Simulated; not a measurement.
# Timings for YS: PBE, CCSDT(Q) and more

YS has 2 atoms, and is taken here with a charge of +1 and with spin multiplicity 3, which need not be its ground state. A run at the CCSDT(Q)/def2-TZVPP level (98 basis functions) needed 59 s, on one NVIDIA H100 GPU and 2 threads of an AMD EPYC 7R13 (Zen 3). Every run below took under five minutes.

Neighbour distances: Y–S 2.55 Å. Single points, run with an electronic-structure code. Settings: def2-TZVPP (98 functions); unrestricted; core potential.

| Method | Energy (hartree) | Correlation energy (hartree) | Wall time | Hardware | Notes |
| --- | --- | --- | --- | --- | --- |
| PBE | −436.06526 | – | 11 s | 1 × NVIDIA H100 + 2 threads, AMD EPYC 7R13 (Zen 3) |  |
| r²SCAN | −436.22175 | – | 12 s | 1 × NVIDIA H100 + 2 threads, AMD EPYC 7R13 (Zen 3) |  |
| HF | −435.21017 | – | 12 s | 1 thread, AMD EPYC 7R13 (Zen 3) |  |
| B3LYP | −436.26446 | – | 6.5 s | 1 × NVIDIA H100 + 2 threads, AMD EPYC 7R13 (Zen 3) |  |
| PBE0 | −436.08271 | – | 2.7 s | 1 × NVIDIA H100 + 2 threads, AMD EPYC 7R13 (Zen 3) |  |
| ωB97M-V | −436.13465 | – | 20 s | 1 × NVIDIA H100 + 2 threads, AMD EPYC 7R13 (Zen 3) |  |
| B2PLYP | −435.97118 | – | 15 s | 1 × NVIDIA H100 + 2 threads, AMD EPYC 7R13 (Zen 3) | 9 frozen orbitals |
| RPA@PBE | −435.51361 | −0.33256 | 23 s | 1 × NVIDIA H100 + 2 threads, AMD EPYC 7R13 (Zen 3) | 9 frozen orbitals |
| CCSD(T) | −435.40586 | −0.19569 | 21 s | 1 × NVIDIA H100 + 2 threads, AMD EPYC 7R13 (Zen 3) | 9 frozen orbitals |
| CCSDT(Q) | −435.40787 | −0.19769 | 59 s | 1 × NVIDIA H100 + 2 threads, AMD EPYC 7R13 (Zen 3) | 9 frozen orbitals |

No ratio to PBE is drawn for the higher levels, because of searches for a lower state. CCSDT(Q) lies 2.01 millihartree below CCSD(T).

The CCSDT(Q) run was launched with `dft run in.yaml --threads 2 --pin off --events-out ev --progress --plain --max-ram 15360MiB --backend cuda --devices 0, --max-vram 18GiB`.

Each time is the wall time of a single run on a host shared with other jobs, which makes it rough. Other jobs may have used the GPU too. The program was a development build of December 2026, and later builds may differ in speed. Unless noted, its times include a search for a lower state from other starts. The results hold for the settings shown, and need not be converged.
